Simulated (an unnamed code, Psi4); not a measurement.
# Timings for SiBr2F2: PBE, CCSD(T) and more

SiBr2F2 (SMILES F[Si](F)(Br)Br) has 5 atoms, and is taken here as neutral and with spin multiplicity 1. A run at the CCSD(T)/def2-TZVPP level (200 basis functions) needed 2.5 min in the unnamed code, on 4 threads of an Arm Neoverse V1.

Neighbour distances: Si–Br 2.17 Å, Si–F 1.57 Å. Single points, computed with the unnamed code. Each one ran with 4 threads of an Arm Neoverse V1.

| Method | Basis | Energy (hartree) | Correlation energy (hartree) | HOMO–LUMO gap (eV) | Dipole (D) | Wall time | Notes |
| --- | --- | --- | --- | --- | --- | --- | --- |
| LDA | def2-TZVPP (200 functions) | −5628.30615 | – | 5.98 | – | 1.1 s |  |
| revPBE-D4 | def2-TZVPP (200 functions) | −5637.26271 | – | 6.17 | – | 1.6 s |  |
| B97M-V | def2-TZVPP (200 functions) | −5636.75998 | – | 7.01 | – | 7.5 s |  |
| r²SCAN-D4 | def2-TZVPP (200 functions) | −5637.69999 | – | 6.85 | 0.75 | 4.4 s | also forces |
| HSE06-D4 | def2-TZVPP (200 functions) | −5636.92427 | – | 7.61 | – | 3.7 s |  |
| PBE0-D4 | def2-TZVPP (200 functions) | −5636.92961 | – | 8.38 | – | 3.2 s |  |
| r²SCAN0-D4 | def2-TZVPP (200 functions) | −5637.66797 | – | 8.84 | – | 6.0 s |  |
| PBE-QIDH | def2-TZVPP (200 functions) | −5636.20485 | – | – | – | 6.0 s | 25 frozen orbitals |
| MP2 | def2-QZVPP (362 functions) | −5634.95877 | −1.84967 | – | – | 17 s | 25 frozen orbitals |
| RPA@PBE | def2-TZVPP (200 functions) | −5634.62666 | −1.70783 | – | – | 4.0 s | 25 frozen orbitals |
| CCSD(T) | def2-TZVPP (200 functions) | −5634.19129 | −1.20024 | – | – | 2.5 min | 25 frozen orbitals |

On like hardware and at like settings, PBE-QIDH/def2-TZVPP took about 5.7 times as long as LDA/def2-TZVPP, RPA@PBE/def2-TZVPP about 3.8 times and CCSD(T)/def2-TZVPP about 140 times. No ratio to LDA/def2-TZVPP is drawn for r²SCAN-D4/def2-TZVPP or MP2/def2-QZVPP, since the runs differ in settings.

Neighbour distances: Si–Br 2.17 Å, Si–F 1.57 Å. Single points, run with Psi4 1.11. Settings: density fitting. Hardware for each run: 2 threads of an AMD EPYC 7R43 (Zen 3).

| Method | Basis | Energy (hartree) | Correlation energy (hartree) | HOMO–LUMO gap (eV) | Dipole (D) | Notes |
| --- | --- | --- | --- | --- | --- | --- |
| PBE-D4 | def2-TZVPP (200 functions) | −5636.72477 | – | 6.11 | 0.79 |  |
| r²SCAN-D4 | def2-TZVPP (200 functions) | −5637.70030 | – | 6.85 | 0.76 |  |
| B3LYP-D4 | def2-TZVPP (200 functions) | −5637.91008 | – | 7.83 | 0.84 |  |
| MP2 | def2-QZVPP (362 functions) | −5634.95797 | −1.84910 | – | – | 25 frozen orbitals; density fitting for correlation |
| CCSD(T) | def2-TZVPP (200 functions) | −5634.19227 | −1.20141 | – | – | 25 frozen orbitals; density fitting for correlation |

No ratio to PBE-D4/def2-TZVPP is drawn for the higher levels, since the runs differ in settings.

The CCSD(T)/def2-TZVPP (unnamed code) run was launched with `dft run in.yaml --threads 4 --pin off --events-out ev --progress --plain --max-ram 10444MiB`.

Times are wall-clock times, each measured once on a shared host, where other jobs can slow it. The times of the unnamed code are those of a development build of December 2026. Unless noted, its times include a search for a lower state from other starts. Results belong to these settings; their convergence is not shown here.
